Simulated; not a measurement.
# C3H6Al: results and run times by method

C3H6Al (SMILES [CH2+][CH](C)[Al]) has 10 atoms, and is taken here with a charge of +1 and with spin multiplicity 1. A run at the r²SCAN-D4/def2-SVP level (90 basis functions) took 2.9 s, on 1 thread of an Arm Neoverse V1.

Neighbour distances: Al–C 2.30 Å, C–C 1.35 to 1.51 Å, C–H 1.08 to 1.10 Å. Single points, run with an electronic-structure code. Hardware for each run: 1 thread of an Arm Neoverse V1.
- r²SCAN-D4 (def2-SVP, 90 functions; no search from other starts): 2.9 s; energy −359.78934 hartree
- HF (STO-3G, 30 functions): 0.18 s; energy −354.53987 hartree

No cost ratio is given, since the runs differ in settings.

The r²SCAN-D4/def2-SVP run was launched with `dft run input.yaml --threads 1 --pin off --max-ram 2610MiB --events-out events.jsonl --progress --plain --runs-dir runs`.

Times are wall-clock times, each measured once on a host shared with other jobs, which makes it rough. The program was a development build of December 2026, and later builds may differ in speed. Unless noted, its times include a search for a lower state from other starts. The results hold for the settings shown, and need not be converged.
